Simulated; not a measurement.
# The cost of calculations on LaNi3Zn2

The system is a crystal of composition LaNi3Zn2. A relaxation of cell and atoms at the r²SCAN level (6 atoms, 9×9×10 k mesh) needed 5.3 min, on 1 thread of an Arm Neoverse V1. Every run below took under ten minutes.

Starting cell: 6 atoms, space group P6/mmm, edges of 5.277, 5.277 and 3.905 Å, angles of 90°, 90° and 120°, 15.69 Å³ per atom. Relaxations of cell and atoms, computed with an electronic-structure code. Settings: a 9×9×10 k mesh; no spin polarisation.

| Method | Basis | Relaxed volume (Å³/atom) | Gap (eV) | Wall time | Hardware |
| --- | --- | --- | --- | --- | --- |
| PBE | PAW, 420 eV | 15.70 | none | 75 s | 1 thread, Arm Neoverse V2 |
| r²SCAN | PAW, 500 eV | 15.23 | none | 5.3 min | 1 thread, Arm Neoverse V1 |

No cost ratio is given, since the runs differ in hardware and settings.

The r²SCAN run was launched with `dft run input.yaml --threads 1 --pin off --max-ram 2560MiB --backend cpu --events-out ev --progress --plain --runs-dir out`.

Times are wall-clock times, each measured once on a shared host, where other jobs can slow it. The times of the program are those of a development build of December 2026. The results hold for the settings shown, and need not be converged.
